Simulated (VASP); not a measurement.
# What PBE and r²SCAN cost for Sn11CO24

The system is a supercell of composition Sn11CO24. A run at the r²SCAN level (36 atoms, 3×3×2 k mesh) finished in 63 min in VASP, with 1 MPI rank on an Intel Xeon.

Cell: 36 atoms, edges of 6.827, 6.827 and 9.723 Å, angles of 90°, 90° and 89.1°, 12.59 Å³ per atom. Single points with forces and stress, run with VASP 6.6.1. Settings: a 3×3×2 k mesh; no spin polarisation.

| Method | Basis | Gap (eV) | Pressure (GPa) | Largest force (eV/Å) | Wall time | Hardware | Notes |
| --- | --- | --- | --- | --- | --- | --- | --- |
| PBE | PAW (C, O, Sn_d), 520 eV | 0.03 | −5.0 | 0.086 | 30 min | 1 MPI rank, Intel Xeon 6975P-C (Granite Rapids) |  |
| r²SCAN | PAW (C, O, Sn_d), 580 eV | 0.13 | −12.6 | 0.249 | 63 min | 1 MPI rank, Intel Xeon | also field gradients |

No cost ratio is given, since the runs differ in hardware and settings. The time of r²SCAN includes a first step with PBE, which took 18 min.

Each step of the r²SCAN run was launched with `mpirun -np 1 vasp_std > vasp.out`.

Each time is the wall time of a single run on a host shared with other jobs, which makes it rough. Gaps lie between the cell's highest filled and lowest empty level on the k mesh. The results hold for the settings shown, and need not be converged.
